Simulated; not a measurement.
# The cost of calculations on CH5NSi

CH5NSi has 8 atoms, and is taken here as neutral and with spin multiplicity 1. A run at the CCSD(T)/def2-TZVPP level (174 basis functions) finished in 26 s, on 2 threads of an Arm Neoverse V2. Every run below took under a minute.

Neighbour distances include: Si–N 1.93 Å, Si–C 1.67 Å, Si–H 1.50 Å, N–H 1.02 to 1.03 Å. Single points, run with an electronic-structure code. Settings: def2-TZVPP (174 functions). Each run used 2 threads of an Arm Neoverse V2.
- PBE-D4: 1.6 s; energy −385.01042 hartree
- r²SCAN-D4: 3.4 s; energy −385.19165 hartree
- B3LYP-D4: 2.2 s; energy −385.30758 hartree
- PBE0-D4: 2.2 s; energy −385.03794 hartree, HOMO–LUMO gap 5.03 eV
- ωB97M-V: 7.5 s; energy −385.20129 hartree
- CCSD(T) (7 frozen orbitals): 26 s; energy −384.63320 hartree, correlation energy −0.57859 hartree

With matching settings and hardware, r²SCAN-D4 took about 2.2 times as long as PBE-D4, ωB97M-V about 4.8 times and CCSD(T) about 17 times.

The CCSD(T) run was launched with `dft run in.yaml --threads 2 --pin off --events-out ev --progress --plain --max-ram 4352MiB`.

Each time is the wall time of a single run on a shared host, where other jobs can slow it. The times of the program are those of a development build of December 2026. Unless noted, its times include a search for a lower state from other starts. Results belong to these settings; their convergence is not shown here.
